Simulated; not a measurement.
# What PBE and PBE0 cost for Mg4S4

Mg4S4 has 8 atoms, and is taken here with a charge of +1 and with spin multiplicity 2. A run at the PBE0-D4/def2-TZVP level (276 basis functions) needed 64 s, on 4 threads of an Arm Neoverse V1. Every run below took under five minutes.

Neighbour distances: Mg–S 2.45 Å, Mg–Mg 2.98 Å. Single points, computed with an electronic-structure code. Settings: def2-TZVP (276 functions); unrestricted; no search from other starts. Each run used 4 threads of an Arm Neoverse V1.
- PBE-D4 (started from an earlier run): 32 s; energy −2392.13014 hartree
- PBE0-D4: 64 s; energy −2392.32454 hartree
- r²SCAN0-D4 (started from an earlier run): 1.9 min; energy −2393.04832 hartree

No ratio to PBE-D4 is drawn for PBE0-D4 or r²SCAN0-D4, because of different settings or a start from an earlier run.

The PBE0-D4 run was launched with `dft run in.yaml --threads 4 --pin off --events-out ev --progress --plain --max-ram 4787MiB`.

Times are wall-clock times, each measured once on a host shared with other jobs, which makes it rough. The times of the program are those of a development build of December 2026. Results belong to these settings; their convergence is not shown here.
